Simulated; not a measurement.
# C8H11BrS at 3 levels of theory: results, times and hardware

C8H11BrS has 21 atoms, and is taken here with a charge of −1 and with spin multiplicity 2. A run at the PBE0-D4/def2-TZVP level (399 basis functions) finished in 48 s, on 4 threads of an Arm Neoverse V2.

Neighbour distances: C–S 1.82 to 1.88 Å, C–C 1.40 to 1.41 Å, C–H 1.10 to 1.11 Å. No bond of normal length joins C8H11S and Br, which come within 2.59 Å. Single points, computed with an electronic-structure code. Settings: def2-TZVP (399 functions); unrestricted; no search from other starts. Hardware for each run: 4 threads of an Arm Neoverse V2.

| Method | Energy (hartree) | Wall time | Notes |
| --- | --- | --- | --- |
| PBE-D4 | −3282.97484 | 20 s | started from an earlier run |
| BHLYP-D4 | −3283.72254 | 55 s | started from an earlier run |
| PBE0-D4 | −3283.12326 | 48 s |  |

No ratio to PBE-D4 is drawn for BHLYP-D4 or PBE0-D4, because of different settings or a start from an earlier run. The highest filled level lies above zero in at least one run, where the extra charge is then held only by the finite basis.

The PBE0-D4 run was launched with `dft run in.yaml --threads 4 --pin off --events-out ev --progress --plain --max-ram 6963MiB`.

Each time is the wall time of a single run on a shared host, where other jobs can slow it. The program was a development build of December 2026, and later builds may differ in speed. The results hold for the settings shown, and need not be converged.
